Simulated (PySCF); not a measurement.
# What BP86 and PBE0 cost for C2H6Cl2GeO

C2H6Cl2GeO (SMILES ClC(Cl)C[O][GeH3]) has 12 atoms, and is taken here as neutral and with spin multiplicity 1. A TDDFT calculation at the PBE0/def2-SVPD level (203 basis functions) needed 41 s in PySCF, on 1 thread of an Arm Neoverse V1.

Neighbour distances include: Ge–O 1.77 Å, C–Cl 1.77 Å, C–O 1.39 Å, C–C 1.52 Å. TDDFT calculations with polarisability, run with PySCF 2.14.0 (with in-house routines). Settings: density fitting. Each run used 1 thread of an Arm Neoverse V1.

| Method | Basis | Lowest singlet excitation (eV) | HOMO–LUMO gap (eV) | Wall time | Notes |
| --- | --- | --- | --- | --- | --- |
| BP86 | STO-3G (57 functions) | 4.25 | 4.19 | 8.1 s | 1 singlet and 5 triplets |
| PBE0 | def2-SVPD (203 functions) | 6.49 | 7.80 | 41 s | 6 singlets and 2 triplets |

No ratio is drawn from the two times, since the runs differ in settings.

Each time is the wall time of a single run on a host shared with other jobs, which makes it rough. The results hold for the settings shown, and need not be converged.
